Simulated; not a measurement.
# The cost of calculations on C3H10Si

C3H10Si has 14 atoms, and is taken here as neutral and with spin multiplicity 3, which need not be its ground state. A run at the PBE0-D4/def2-TZVP level (190 basis functions) finished in 11 s, on 4 threads of an Arm Neoverse V2. Every run below took under a minute.

Neighbour distances: Si–C 1.89 Å, Si–H 1.51 Å, C–H 1.11 Å. Single points, computed with an electronic-structure code. Settings: def2-TZVP (190 functions); unrestricted; no search from other starts. Each run used 4 threads of an Arm Neoverse V2.
- PBE-D4 (started from an earlier run): 8.0 s; energy −409.30820 hartree
- r²SCAN-D4 (started from an earlier run): 13 s; energy −409.51707 hartree
- PBE0-D4: 11 s; energy −409.34692 hartree

No ratio to PBE-D4 is drawn for r²SCAN-D4 or PBE0-D4, because of different settings or a start from an earlier run.

The PBE0-D4 run was launched with `dft run in.yaml --threads 4 --pin off --events-out ev --progress --plain --max-ram 3916MiB`.

Times are wall-clock times, each measured once on a host shared with other jobs, which makes it rough. The times of the program are those of a development build of December 2026. The results hold for the settings shown, and need not be converged.
